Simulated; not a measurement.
# Timings for GaGeH5OF: HF and r²SCAN

GaGeH5OF has 9 atoms, and is taken here with a charge of +1 and with spin multiplicity 1. A run at the r²SCAN-D4/def2-SVP level (117 basis functions) took 1.2 s, on 2 threads of an Intel Xeon 6975P-C (Granite Rapids). Every run below took under ten seconds.

Neighbour distances include: Ga–Ge 2.83 Å, Ge–F 1.80 Å, Ga–O 2.04 Å, Ga–H 1.54 to 1.72 Å. Single points, computed with an electronic-structure code. Hardware for each run: 2 threads of an Intel Xeon 6975P-C (Granite Rapids).
- r²SCAN-D4 (def2-SVP, 117 functions; no search from other starts): 1.2 s; energy −4178.97016 hartree, HOMO–LUMO gap 4.93 eV
- HF (STO-3G, 51 functions): 0.22 s; energy −4127.20995 hartree

No ratio is drawn from the two times, since the runs differ in settings.

The r²SCAN-D4/def2-SVP run was launched with `dft run input.yaml --threads 2 --pin off --max-ram 4350MiB --events-out events.jsonl --progress --plain --runs-dir runs`.

Times are wall-clock times, each measured once on a host shared with other jobs, which makes it rough. The program was a development build of December 2026, and later builds may differ in speed. Unless noted, its times include a search for a lower state from other starts. Results belong to these settings; their convergence is not shown here.
